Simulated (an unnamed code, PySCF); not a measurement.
C6H5ClO2: results and run times by method

C6H5ClO2 (SMILES Cc1coc(C(=O)Cl)c1) has 14 atoms, and is taken here as neutral and with spin multiplicity 1. A run at the CCSD(T)/def2-SVP level (155 basis functions) needed 53 s in the unnamed code, on 4 threads of an Arm Neoverse V1.

Neighbour distances: C–Cl 1.83 Å, C–O 1.20 to 1.37 Å, C–C 1.39 to 1.50 Å, C–H 1.09 to 1.11 Å. Single points, run with the unnamed code. Each run used 4 threads of an Arm Neoverse V1.

Method   Basis                       Energy (hartree)  Correlation energy (hartree)  Wall time  Notes
MP2      def2-TZVPP (360 functions)  −841.08009        −1.60809                      14 s       13 frozen orbitals
CCSD(T)  def2-SVP (155 functions)    −840.26476        −1.38591                      53 s       13 frozen orbitals

No cost ratio is given, since the runs differ in settings.

Another geometry was used too. Neighbour distances: C–Cl 1.77 Å, C–O 1.19 to 1.35 Å, C–C 1.37 to 1.49 Å, C–H 1.07 to 1.09 Å. NMR calculation with field gradients and fields on a grid, run with PySCF 2.14.0 (with in-house routines). Settings: pcSseg-1 (185 functions); density fitting; PBE0. Result: mean C shielding 62.9 ppm, mean H shielding 27.29 ppm, HOMO–LUMO gap 5.36 eV.

Neighbour distances: C–Cl 1.77 Å, C–O 1.19 to 1.35 Å, C–C 1.37 to 1.49 Å, C–H 1.07 to 1.09 Å. Single point, computed with the unnamed code. Settings: def2-SVP (155 functions); no search from other starts. r²SCAN-D4 took 2.5 s on 4 threads of an Arm Neoverse V1. Result: energy −841.62761 hartree.

The CCSD(T)/def2-SVP run was launched with:
    dft run input.yaml --threads 4 --pin off --max-ram 7830MiB --events-out events.jsonl --progress --plain --runs-dir runs

Times are wall-clock times, each measured once on a shared host, where other jobs can slow it. The unnamed code was a development build of December 2026, and later builds may differ in speed. Unless noted, its times include a search for a lower state from other starts. The results hold for the settings shown, and need not be converged.
